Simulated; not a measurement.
# The cost of calculations on C2H5ISi

C2H5ISi (SMILES C=C[SiH2]I) has 9 atoms, and is taken here as neutral and with spin multiplicity 1. A run at the CCSD(T)/def2-TZVPP level (224 basis functions) took 2.1 min, on 4 threads of an Arm Neoverse V1. Every run below took under five minutes.

Neighbour distances include: Si–I 2.45 Å, Si–C 1.85 Å, C–C 1.33 Å, Si–H 1.48 Å. Single points, run with an electronic-structure code. Settings: core potential. Each run used 4 threads of an Arm Neoverse V1.

| Method | Basis | Energy (hartree) | Correlation energy (hartree) | HOMO–LUMO gap (eV) | Dipole (D) | Wall time | Notes |
| --- | --- | --- | --- | --- | --- | --- | --- |
| PBE-D4 | def2-TZVPP (224 functions) | −666.20708 | – | 4.33 | 1.86 | 2.2 s | also forces |
| r²SCAN-D4 | def2-TZVPP (224 functions) | −666.51673 | – | 4.82 | 1.97 | 4.4 s | also forces |
| PBE0-D4 | def2-TZVPP (224 functions) | −666.27378 | – | 6.38 | – | 2.6 s |  |
| ωB97M-V | def2-TZVPP (224 functions) | −666.39260 | – | 10.48 | 2.04 | 10 s | also forces |
| ωB97X-V | def2-TZVPP (224 functions) | −666.39468 | – | 10.77 | – | 7.0 s |  |
| B2PLYP | def2-TZVPP (224 functions) | −666.11346 | – | – | – | 5.0 s | 11 frozen orbitals |
| MP2 | def2-QZVPP (416 functions) | −665.46183 | −1.14342 | – | – | 17 s | 11 frozen orbitals |
| CCSD(T) | def2-TZVPP (224 functions) | −665.28347 | −0.97880 | – | – | 2.1 min | 11 frozen orbitals |

On like hardware and at like settings, r²SCAN-D4/def2-TZVPP took about 2.0 times as long as PBE-D4/def2-TZVPP, and ωB97M-V/def2-TZVPP about 4.6 times. No ratio to PBE-D4/def2-TZVPP is drawn for the other higher levels, since the runs differ in settings.

The CCSD(T)/def2-TZVPP run was launched with `dft run in.yaml --threads 4 --pin off --events-out ev --progress --plain --max-ram 10444MiB`.

Each time is the wall time of a single run on a shared host, where other jobs can slow it. The times of the program are those of a development build of December 2026. Unless noted, its times include a search for a lower state from other starts. Results belong to these settings; their convergence is not shown here.
